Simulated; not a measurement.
# B3SiN3H8S at 2 levels of theory: results, times and hardware

B3SiN3H8S (SMILES [SiH3]N1BNBN(S)B1) has 16 atoms, and is taken here as neutral and with spin multiplicity 1. A run at the r²SCAN-D4/def2-SVP level (160 basis functions) finished in 15 s, on 2 threads of an AMD EPYC (Zen 3). Every run below took under a minute.

Neighbour distances include: N–S 1.74 Å, Si–N 1.76 Å, B–N 1.41 to 1.43 Å, S–H 1.34 Å. Single points, computed with an electronic-structure code. Hardware for each run: 2 threads of an AMD EPYC (Zen 3).
- r²SCAN-D4 (def2-SVP, 160 functions; no search from other starts): 15 s; energy −930.93951 hartree, HOMO–LUMO gap 5.22 eV
- HF (STO-3G, 56 functions): 2.5 s; energy −918.10442 hartree

No cost ratio is given, since the runs differ in settings.

The r²SCAN-D4/def2-SVP run was launched with `dft run input.yaml --threads 2 --pin off --max-ram 5220MiB --events-out events.jsonl --progress --plain --runs-dir runs`.

Times are wall-clock times, each measured once on a shared host, where other jobs can slow it. The times of the program are those of a development build of December 2026. Unless noted, its times include a search for a lower state from other starts. Results belong to these settings; their convergence is not shown here.
